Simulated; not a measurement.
What LDA and CCSD(T) cost for C2H10AlNSi

C2H10AlNSi (SMILES [CH3][AlH][CH2]N[SiH3]) has 15 atoms, and is taken here as neutral and with spin multiplicity 1. A run at the CCSD(T)/def2-TZVPP level (317 basis functions) took 9.2 min, on 4 threads of an Intel Xeon Platinum 8175M (Skylake). Every run below took under ten minutes.

Neighbour distances include: Si–N 1.70 Å, Al–C 1.96 to 2.00 Å, C–N 1.47 Å, Si–H 1.48 to 1.52 Å. Single points, run with an electronic-structure code. Each run used 4 threads of an Intel Xeon Platinum 8175M (Skylake).

Method      Basis                       Energy (hartree)  Correlation energy (hartree)  HOMO–LUMO gap (eV)  Dipole (D)  Wall time  Notes
LDA         def2-TZVPP (317 functions)  −665.51397        –                             3.83                –           2.1 s
BLYP-D4     def2-TZVPP (317 functions)  −668.92323        –                             4.04                –           3.1 s
B97M-V      def2-TZVPP (317 functions)  −668.84072        –                             4.58                –           11 s
r²SCAN-D4   def2-TZVPP (317 functions)  −668.84118        –                             4.56                2.06        6.5 s      also forces
HSE06-D4    def2-TZVPP (317 functions)  −668.55907        –                             5.33                –           5.5 s
PBE0-D4     def2-TZVPP (317 functions)  −668.58096        –                             6.11                –           4.8 s
r²SCAN0-D4  def2-TZVPP (317 functions)  −668.82158        –                             6.48                –           7.0 s
B2PLYP      def2-TZVPP (317 functions)  −668.61183        –                             –                   –           8.5 s      13 frozen orbitals
MP2         def2-QZVPP (611 functions)  −667.78790        −0.83338                      –                   –           38 s       13 frozen orbitals
RPA@PBE     def2-TZVPP (317 functions)  −668.24134        −1.37214                      –                   –           15 s       13 frozen orbitals
CCSD(T)     def2-TZVPP (317 functions)  −667.80619        −0.87491                      –                   –           9.2 min    13 frozen orbitals

On like hardware and at like settings, B2PLYP/def2-TZVPP took about 4.0 times as long as LDA/def2-TZVPP, RPA@PBE/def2-TZVPP about 6.9 times and CCSD(T)/def2-TZVPP about 260 times. No ratio to LDA/def2-TZVPP is drawn for r²SCAN-D4/def2-TZVPP or MP2/def2-QZVPP, since the runs differ in settings.

The CCSD(T)/def2-TZVPP run was launched with:
    dft run in.yaml --threads 4 --pin off --events-out ev --progress --plain --max-ram 10444MiB

Times are wall-clock times, each measured once on a host shared with other jobs, which makes it rough. The times of the program are those of a development build of December 2026. Unless noted, its times include a search for a lower state from other starts. The results hold for the settings shown, and need not be converged.
